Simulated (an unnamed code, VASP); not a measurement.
# Timings for B2I: PBE and r²SCAN

The system is a crystal of composition B2I. A relaxation of cell and atoms at the r²SCAN level (3 atoms, 10×10×7 k mesh) took 40 min in VASP, with 1 MPI rank on an AMD EPYC (Zen 5).

Starting cell: 3 atoms, space group P6/mmm, edges of 3.696, 3.696 and 4.641 Å, angles of 90°, 90° and 60°, 18.30 Å³ per atom. Relaxation of cell and atoms, computed with VASP 6.6.1. Settings: plane waves to 600 eV with PAW (B, I); a 10×10×7 k mesh; no spin polarisation. r²SCAN took 40 min with 1 MPI rank on an AMD EPYC (Zen 5). Result: relaxed volume 17.81 Å³/atom, no gap.

The time of r²SCAN includes a first step with PBE, which took 34 s.

Starting cell: 3 atoms, space group P6/mmm, edges of 3.136, 3.136 and 5.758 Å, angles of 90°, 90° and 120°, 16.35 Å³ per atom. Relaxation of cell and atoms, run with the unnamed code. Settings: plane waves to 420 eV with PAW; an 18×18×8 k mesh; no spin polarisation. Result: relaxed volume 23.33 Å³/atom, no gap.

Each step of the r²SCAN run was launched with `mpirun -np 1 vasp_std > vasp.out`.

Each time is the wall time of a single run on a host shared with other jobs, which makes it rough. Results belong to these settings; their convergence is not shown here.
